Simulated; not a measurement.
What PBE and PBE0 cost for Li3H3

Li3H3 has 6 atoms, and is taken here as neutral and with spin multiplicity 3, which need not be its ground state. A run at the PBE0-D4/def2-TZVPD level (78 basis functions) finished in 0.85 s, on 4 threads of an Arm Neoverse V1. Every run below took under ten seconds.

Neighbour distances: Li–Li 2.45 to 3.04 Å, Li–H 1.76 to 1.98 Å. Single points, computed with an electronic-structure code. Settings: def2-TZVPD (78 functions); unrestricted; no search from other starts. Hardware for each run: 4 threads of an Arm Neoverse V1.

Method     Energy (hartree)  Wall time  Notes
PBE-D4     −24.15854         0.75 s     started from an earlier run
r²SCAN-D4  −24.21273         1.5 s      started from an earlier run
PBE0-D4    −24.16358         0.85 s

No ratio to PBE-D4 is drawn for r²SCAN-D4 or PBE0-D4, because of different settings or a start from an earlier run.

The PBE0-D4 run was launched with:
    dft run in.yaml --threads 4 --pin off --events-out ev --progress --plain --max-ram 3916MiB

Times are wall-clock times, each measured once on a shared host, where other jobs can slow it. The program was a development build of December 2026, and later builds may differ in speed. Results belong to these settings; their convergence is not shown here.
